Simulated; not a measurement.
# NH2O at 12 levels of theory: results, times and hardware

NH2O has 4 atoms, and is taken here as neutral and with spin multiplicity 4, which need not be its ground state. A run at the CCSDT(Q)/cc-pVTZ level (88 basis functions) took 41 s, on one NVIDIA H100 GPU and 2 threads of an AMD EPYC 7R13 (Zen 3).

Neighbour distances: N–O 1.35 Å, O–H 0.96 Å, N–H 1.03 Å. Single points, run with an electronic-structure code.

| Method | Basis | Energy (hartree) | Correlation energy (hartree) | Dipole (D) | Wall time | Hardware | Notes |
| --- | --- | --- | --- | --- | --- | --- | --- |
| PBE | cc-pVTZ (88 functions) | −130.73141 | – | – | 1.3 s | 1 × NVIDIA H100 + 2 threads, AMD EPYC 7R13 (Zen 3) | unrestricted |
| r²SCAN | cc-pVTZ (88 functions) | −130.79968 | – | 2.72 | 1.9 s | 1 × NVIDIA H100 + 2 threads, AMD EPYC 7R13 (Zen 3) | unrestricted; also forces |
| HF | cc-pVTZ (88 functions) | −130.16755 | – | – | 1.7 s | 1 thread, AMD EPYC 7R13 (Zen 3) | unrestricted |
| B3LYP | cc-pVTZ (88 functions) | −130.86255 | – | – | 4.3 s | 1 × NVIDIA H100 + 2 threads, AMD EPYC 7R13 (Zen 3) | unrestricted |
| PBE0 | cc-pVTZ (88 functions) | −130.71609 | – | 3.03 | 1.3 s | 1 × NVIDIA H100 + 2 threads, AMD EPYC 7R13 (Zen 3) | unrestricted; also forces |
| r²SCANh | cc-pVTZ (88 functions) | −130.78754 | – | – | 2.4 s | 1 × NVIDIA H100 + 2 threads, AMD EPYC 7R13 (Zen 3) | unrestricted |
| B2PLYP | cc-pVTZ (88 functions) | −130.76398 | – | – | 4.6 s | 1 × NVIDIA H100 + 2 threads, AMD EPYC 7R13 (Zen 3) | 2 frozen orbitals; unrestricted |
| MP2 | 6-31G (22 functions) | −130.23858 | −0.20673 | – | 0.51 s | 1 thread, Arm Neoverse V1 | 2 frozen orbitals; unrestricted |
| RPA@PBE | cc-pVTZ (88 functions) | −130.82546 | −0.70022 | – | 2.1 s | 1 × NVIDIA H100 + 2 threads, AMD EPYC 7R13 (Zen 3) | 2 frozen orbitals; unrestricted |
| SC-NEVPT2(9,6) | cc-pVDZ (38 functions) | −130.43557 | – | – | 4.8 s | 1 thread, Arm Neoverse V1 | frozen core; restricted open-shell; also forces |
| CCSD(T) | cc-pVTZ (88 functions) | −130.61681 | −0.45112 | – | 17 s | 1 × NVIDIA H100 + 2 threads, AMD EPYC 7R13 (Zen 3) | 2 frozen orbitals; unrestricted; also forces |
| CCSD(T) | def2-QZVPP (174 functions) | −130.66784 | −0.47568 | – | 2.3 min | 4 threads, Intel Xeon Platinum 8259CL (Cascade Lake) | 2 frozen orbitals; unrestricted |
| CCSDT(Q) | cc-pVTZ (88 functions) | −130.61961 | −0.45392 | – | 41 s | 1 × NVIDIA H100 + 2 threads, AMD EPYC 7R13 (Zen 3) | 2 frozen orbitals; unrestricted |

No ratio to PBE/cc-pVTZ is drawn for the higher levels, because of different hardware or settings or searches for a lower state. Some correlated runs don't start from the lowest Hartree–Fock determinant. CCSDT(Q)/cc-pVTZ lies 2.80 millihartree below CCSD(T)/cc-pVTZ. The T1 diagnostic reaches 0.053, so coupled cluster is less dependable here than usual.

The CCSDT(Q)/cc-pVTZ run was launched with `dft run in.yaml --threads 2 --pin off --events-out ev --progress --plain --max-ram 16896MiB --backend cuda --devices 0, --max-vram 18GiB`.

Each time is the wall time of a single run on a shared host, where other jobs can slow it. Other jobs may have used the GPU too. The program was a development build of December 2026, and later builds may differ in speed. Unless noted, its times include a search for a lower state from other starts. The results hold for the settings shown, and need not be converged.
